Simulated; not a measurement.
# Al2H6O6 at 6 levels of theory: results, times and hardware

Al2H6O6 has 14 atoms, and is taken here as neutral and with spin multiplicity 1. A run at the CCSD(T)/def2-SVP level (150 basis functions) finished in 34 s, on 4 threads of an Intel Xeon Platinum 8259CL (Cascade Lake), building on an earlier run. Every run below took under a minute.

Neighbour distances include: Al–Al 2.72 Å, Al–O 1.70 to 2.06 Å, O–O 1.51 Å, Al–H 1.73 to 1.75 Å. Single points, run with an electronic-structure code. Settings: no search from other starts; started from an earlier run. Each run used 4 threads of an Intel Xeon Platinum 8259CL (Cascade Lake).
- BLYP-D4 (def2-TZVP, 296 functions): 4.2 s; energy −940.24515 hartree, HOMO–LUMO gap 4.29 eV
- PBE-D4 (def2-TZVP, 296 functions; also forces): 4.8 s; energy −939.53950 hartree, HOMO–LUMO gap 4.30 eV, dipole 0.79 D
- r²SCAN-D4 (def2-TZVP, 296 functions): 7.5 s; energy −940.01913 hartree, HOMO–LUMO gap 5.06 eV
- HF (def2-TZVP, 296 functions): 6.0 s; energy −936.96285 hartree, HOMO–LUMO gap 15.52 eV
- PBE0-D4 (def2-TZVP, 296 functions): 9.5 s; energy −939.57308 hartree, HOMO–LUMO gap 7.60 eV
- CCSD(T) (def2-SVP, 150 functions; 16 frozen orbitals): 34 s; energy −937.54769 hartree, correlation energy −1.33130 hartree

No ratio to PBE-D4/def2-TZVP is drawn for r²SCAN-D4/def2-TZVP, PBE0-D4/def2-TZVP or CCSD(T)/def2-SVP, since the runs differ in settings.

The CCSD(T)/def2-SVP run was launched with `dft run in.yaml --threads 4 --pin off --events-out ev --progress --plain --max-ram 8704MiB`.

Each time is the wall time of a single run on a shared host, where other jobs can slow it. The program was a development build of December 2026, and later builds may differ in speed. Results belong to these settings; their convergence is not shown here.
